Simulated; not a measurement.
# What PBE and r²SCAN cost for PtPd2Se6

The system is a crystal of composition PtPd2Se6. A run at the r²SCAN level (9 atoms, 6×6×8 k mesh) finished in 6.6 min, on 1 thread of an Intel Xeon at 2.7 GHz. Every run below took under ten minutes.

Cell: 9 atoms, space group P-31m, edges of 6.577, 6.577 and 5.032 Å, angles of 90°, 90° and 120°, 20.95 Å³ per atom. Single points with forces, stress, bands on a path, DOS, Bader charges, populations and fields on a grid, run with an electronic-structure code. Settings: a 6×6×8 k mesh; no spin polarisation. Each one ran with 1 thread of an Intel Xeon at 2.7 GHz.

| Method | Basis | Gap (eV) | Pressure (GPa) | Largest force (eV/Å) | Wall time |
| --- | --- | --- | --- | --- | --- |
| PBE | PAW, 420 eV | none | 0.0 | 0.001 | 4.3 min |
| r²SCAN | PAW, 500 eV | none | −2.0 | 0.175 | 6.6 min |

No cost ratio is given, since the runs differ in settings.

The r²SCAN run was launched with `dft run input.yaml --threads 1 --pin off --max-ram 2560MiB --backend cpu --events-out ev --progress --plain --runs-dir out`.

Times are wall-clock times, each measured once on a shared host, where other jobs can slow it. The times of the program are those of a development build of December 2026. Results belong to these settings; their convergence is not shown here.
